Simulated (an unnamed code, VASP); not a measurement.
LaF3: results and run times by method

The system is a crystal of composition LaF3.

Cell: 4 atoms, space group I4/mmm, edges of 4.319 Å, angles of 126.6°, 126.6° and 78.9°, 12.57 Å³ per atom. Single points, run with VASP 6.6.1. Settings: no spin polarisation.

Method        Basis                      k mesh    Gap (eV)  Pressure (GPa)  Hardware                                          Notes
PBE           PAW (F, La), 520 eV        10×10×10  4.93      0.0             1 MPI rank, Intel Xeon Platinum 8375C (Ice Lake)  also forces, stress and fields on a grid
r²SCAN        PAW (F, La), 520 eV        10×10×10  5.78      −3.7            1 MPI rank, Intel Xeon 6975P-C (Granite Rapids)   also forces and stress
evGW₀@PBEsol  PAW (F_GW, La_GW), 500 eV  4×4×4     13.41     –               1 MPI rank, Intel Xeon 6975P-C (Granite Rapids)   225 bands; screening to 150 eV; 4 iterations; PRECFOCK = Fast

The gap is 0.85 eV wider with r²SCAN than with PBE. The 13.41 eV of evGW₀@PBEsol is a quasiparticle gap; its starting point has 4.93 eV.

Another cell: 4 atoms, space group I4/mmm, edges of 4.324 Å, angles of 126.6°, 126.6° and 78.9°, 12.61 Å³ per atom. Single points with forces, stress, populations and fields on a grid, computed with the unnamed code. Settings: no spin polarisation. Each one ran with 2 threads of an Arm Neoverse N1.

Method  Basis                         k mesh    Gap (eV)  Pressure (GPa)  Wall time  Notes
PBE     PAW (an earlier set), 420 eV  12×12×12  4.86      0.0             53 s       also bands on a path, DOS and Bader charges
r²SCAN  PAW (an earlier set), 500 eV  12×12×12  5.68      −3.4            37 s
HSE06   PAW (an earlier set), 420 eV  6×6×6     7.38      −3.0            83 s

No ratio to PBE is drawn for r²SCAN or HSE06, since the runs differ in settings.

Starting cell: 4 atoms, space group I4/mmm, edges of 4.232 Å, angles of 127.1°, 127.1° and 78.1°, 11.68 Å³ per atom. Relaxations of cell and atoms, run with the unnamed code. Settings: no spin polarisation.

Method  Basis        k mesh  Relaxed volume (Å³/atom)  Gap (eV)  Wall time  Hardware
LDA     PAW, 420 eV  9×9×9   11.57                     5.40      12 s       2 threads, Intel Xeon 6975P-C (Granite Rapids)
r²SCAN  PAW, 500 eV  8×8×8   12.28                     5.85      10 s       4 threads, Intel Xeon Platinum 8488C (Sapphire Rapids)

No ratio is drawn from the two times, since the runs differ in hardware and settings.

Starting cell: 4 atoms, space group I4/mmm, edges of 4.233 Å, angles of 126.6°, 126.6° and 78.9°, 11.82 Å³ per atom. Relaxation at fixed volume, computed with the unnamed code. Settings: plane waves to 420 eV with PAW; a 6×6×6 k mesh; no spin polarisation. HSE06 took 74 s on 4 threads of an Arm Neoverse V1. Result: gap 7.62 eV.

Each step of the evGW₀@PBEsol run was launched with:
    mpirun -np 1 vasp_std > vasp.out

Each time is the wall time of a single run on a shared host, where other jobs can slow it. The times of the unnamed code are those of a development build of December 2026. Gaps are read on the k mesh, which can miss the band edges. The results hold for the settings shown, and need not be converged.
